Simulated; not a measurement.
# How long does CCSD(T) take for C2H10AlNSi?

C2H10AlNSi has 15 atoms, and is taken here as neutral and with spin multiplicity 1. A run at the CCSD(T)/def2-TZVPP level (317 basis functions) took 19 min, on 4 threads of an Arm Neoverse V1.

Neighbour distances include: Al–Si 2.45 Å, Al–N 2.00 Å, Al–C 1.96 Å, C–N 1.45 to 1.51 Å. Single points, computed with an electronic-structure code. Each run used 4 threads of an Arm Neoverse V1.

| Method | Basis | Energy (hartree) | Correlation energy (hartree) | HOMO–LUMO gap (eV) | Dipole (D) | Wall time | Notes |
| --- | --- | --- | --- | --- | --- | --- | --- |
| PBE-D4 | def2-TZVPP (317 functions) | −668.48732 | – | 4.52 | 3.83 | 3.9 s | also forces |
| r²SCAN-D4 | def2-TZVPP (317 functions) | −668.81871 | – | 5.00 | 3.83 | 7.5 s | also forces |
| B3LYP-D4 | def2-TZVPP (317 functions) | −669.02697 | – | 6.06 | 3.75 | 8.0 s | also forces |
| PBE0-D4 | def2-TZVPP (317 functions) | −668.56077 | – | 6.43 | – | 4.9 s |  |
| ωB97X-V | def2-TZVPP (317 functions) | −668.83101 | – | 10.63 | – | 13 s |  |
| B2PLYP | def2-TZVPP (317 functions) | −668.58732 | – | – | – | 9.0 s | 13 frozen orbitals |
| MP2 | def2-QZVPP (611 functions) | −667.75967 | −0.83031 | – | – | 42 s | 13 frozen orbitals |
| CCSD(T) | def2-TZVPP (317 functions) | −667.78424 | −0.87732 | – | – | 19 min | 13 frozen orbitals |

On like hardware and at like settings, r²SCAN-D4/def2-TZVPP took about 1.9 times as long as PBE-D4/def2-TZVPP, and B3LYP-D4/def2-TZVPP about 2.1 times. No ratio to PBE-D4/def2-TZVPP is drawn for the other higher levels, since the runs differ in settings.

The CCSD(T)/def2-TZVPP run was launched with `dft run in.yaml --threads 4 --pin off --events-out ev --progress --plain --max-ram 10444MiB`.

Times are wall-clock times, each measured once on a shared host, where other jobs can slow it. The times of the program are those of a development build of December 2026. Unless noted, its times include a search for a lower state from other starts. Results belong to these settings; their convergence is not shown here.
